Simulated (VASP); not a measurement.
# How long does r²SCAN take for PrNiC2?

The system is a crystal of composition PrNiC2. A run at the r²SCAN level (4 atoms, 7×7×7 k mesh) finished in 87 min in VASP, with 1 MPI rank on an AMD EPYC (Zen 5).

Cell: 4 atoms, space group Amm2, edges of 3.909, 3.799 and 3.799 Å, angles of 73°, 90° and 90°, 13.49 Å³ per atom. Single points with forces, stress and populations, run with VASP 6.6.1. Settings: a 7×7×7 k mesh; spin-polarised.

| Method | Basis | Gap (eV) | Pressure (GPa) | Largest force (eV/Å) | Net moment (μB) | Wall time | Hardware |
| --- | --- | --- | --- | --- | --- | --- | --- |
| PBE | PAW (C, Ni, Pr), 520 eV | none | −3.1 | 0.681 | 0.01 | 22 min | 1 MPI rank, Intel Xeon Platinum 8488C (Sapphire Rapids) |
| PBEsol | PAW (C, Ni, Pr), 600 eV | none | −7.1 | 0.574 | 2.35 | 9.2 min | 1 MPI rank, AMD EPYC (Zen 4) |
| r²SCAN | PAW (C, Ni, Pr), 800 eV | none | −1.1 | 0.065 | 2.53 | 87 min | 1 MPI rank, AMD EPYC (Zen 5) |

No ratio to PBE is drawn for r²SCAN, since the runs differ in hardware and settings. The time of r²SCAN includes a first step with PBE, which took 11 min.

Each step of the r²SCAN run was launched with `mpirun -np 1 vasp_std > vasp.out`.

Times are wall-clock times, each measured once on a host shared with other jobs, which makes it rough. Some runs may not have reached the lowest state. Results belong to these settings; their convergence is not shown here.
